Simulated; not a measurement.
# The cost of calculations on Cd27BTe26

The system is a supercell of composition Cd27BTe26 with a charge of −2 per cell. A run at the HSE06 level (54 atoms, 1×1×1 shifted k mesh) finished in 3.2 min, on one NVIDIA H100 GPU and 2 threads of an AMD EPYC 7R13 (Zen 3), building on an earlier run. Every run below took under five minutes.

Cell: 54 atoms, edges of 13.908 Å, angles of 60°, 35.23 Å³ per atom. Single points with forces, run with an electronic-structure code. Settings: spin-polarised; total moment held. Each one ran with one NVIDIA H100 GPU and 2 threads of an AMD EPYC 7R13 (Zen 3).
- PBE (plane waves to 420 eV with PAW (an earlier set); 1×1×1 shifted mesh; started from an earlier run): 6.0 s; gap 0.50 eV, largest force 0.030 eV/Å, net moment 1.00 μB
- r²SCAN (plane waves to 500 eV with PAW (an earlier set); 2×2×2 shifted mesh): 30 s; gap 0.55 eV, largest force 0.167 eV/Å, net moment 1.00 μB
- HSE06 (plane waves to 420 eV with PAW (an earlier set); 1×1×1 shifted mesh; started from an earlier run; also populations, field gradients and analysis of states): 3.2 min; largest force 0.100 eV/Å

No ratio to PBE is drawn for r²SCAN or HSE06, since the runs differ in settings. At one k point in this cell, the results of HSE06 may be off.

Times are wall-clock times, each measured once on a host shared with other jobs, which makes it rough. Other jobs may have used the GPU too. The times of the program are those of a development build of December 2026. With spin, its times can include a search for a lower state. Gaps lie between the cell's highest filled and lowest empty level on the k mesh. The results hold for the settings shown, and need not be converged.
